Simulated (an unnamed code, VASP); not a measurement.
# Timings for Zn3PBr3: PBEsol and r²SCAN

The system is a crystal of composition Zn3PBr3. A relaxation of cell and atoms at the r²SCAN+rVV10 level (7 atoms, 4×4×4 k mesh) took 15 min in VASP, with 1 MPI rank on an Intel Xeon.

Starting cell: 7 atoms, space group Pm-3m, edges of 5.235 Å, angles of 90°, 20.49 Å³ per atom. Relaxation of cell and atoms, computed with VASP 6.6.1. Settings: plane waves to 550 eV with PAW (Br, P, Zn); a 4×4×4 k mesh; no spin polarisation. r²SCAN+rVV10 took 15 min with 1 MPI rank on an Intel Xeon. Result: relaxed volume 20.80 Å³/atom, no gap.

The time of r²SCAN+rVV10 includes a first relaxation with PBE, which took 2.0 min.

Starting cell: 7 atoms, space group P1, edges of 5.282, 5.220 and 5.236 Å, angles of 91°, 89.7° and 89.1°, 20.62 Å³ per atom. Relaxation of cell and atoms, computed with the unnamed code. Further output: fields on a grid. Settings: plane waves to 420 eV with PAW; a 4×4×4 k mesh; no spin polarisation; PBEsol. Result: relaxed volume 21.71 Å³/atom, no gap.

Each step of the r²SCAN+rVV10 run was launched with `mpirun -np 1 vasp_std > vasp.out`.

Each time is the wall time of a single run on a host shared with other jobs, which makes it rough. Results belong to these settings; their convergence is not shown here.
